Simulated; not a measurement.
# The cost of calculations on CH4FInSi

CH4FInSi (SMILES [CH3][In+][SiH-]F) has 8 atoms, and is taken here as neutral and with spin multiplicity 1. A run at the r²SCAN-D4/def2-SVP level (92 basis functions) finished in 2.6 s, on 1 thread of an Intel Xeon Platinum 8259CL (Cascade Lake). Every run below took under ten seconds.

Neighbour distances include: In–Si 2.75 Å, In–C 2.38 Å, Si–F 1.68 Å, Si–H 1.51 Å. Single points, run with an electronic-structure code. Each run used 1 thread of an Intel Xeon Platinum 8259CL (Cascade Lake).
- r²SCAN-D4 (def2-SVP, 92 functions; no search from other starts; core potential): 2.6 s; energy −619.74701 hartree, HOMO–LUMO gap 2.35 eV
- HF (STO-3G, 50 functions): 1.1 s; energy −6106.16615 hartree

No cost ratio is given, since the runs differ in settings.

The r²SCAN-D4/def2-SVP run was launched with `dft run input.yaml --threads 1 --pin off --max-ram 2610MiB --events-out events.jsonl --progress --plain --runs-dir runs`.

Times are wall-clock times, each measured once on a host shared with other jobs, which makes it rough. The times of the program are those of a development build of December 2026. Unless noted, its times include a search for a lower state from other starts. The results hold for the settings shown, and need not be converged.
